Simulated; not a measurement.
# Timings for C4H5FOSe: HF and r²SCAN

C4H5FOSe (SMILES FCC1=COC[Se]1) has 12 atoms, and is taken here as neutral and with spin multiplicity 1. A run at the r²SCAN-D4/def2-SVP level (141 basis functions) needed 2.1 s, on 4 threads of an Arm Neoverse V1. Every run below took under ten seconds.

Neighbour distances include: C–Se 1.92 to 1.99 Å, C–F 1.37 Å, C–O 1.36 to 1.40 Å, C–C 1.33 to 1.49 Å. Single points, computed with an electronic-structure code. Each one ran with 4 threads of an Arm Neoverse V1.

| Method | Basis | Energy (hartree) | Wall time | Notes |
| --- | --- | --- | --- | --- |
| r²SCAN-D4 | def2-SVP (141 functions) | −2731.28479 | 2.1 s | no search from other starts |
| HF | STO-3G (53 functions) | −2697.93960 | 0.26 s |  |

No cost ratio is given, since the runs differ in settings.

The r²SCAN-D4/def2-SVP run was launched with `dft run input.yaml --threads 4 --pin off --max-ram 7830MiB --events-out events.jsonl --progress --plain --runs-dir runs`.

Each time is the wall time of a single run on a host shared with other jobs, which makes it rough. The program was a development build of December 2026, and later builds may differ in speed. Unless noted, its times include a search for a lower state from other starts. The results hold for the settings shown, and need not be converged.
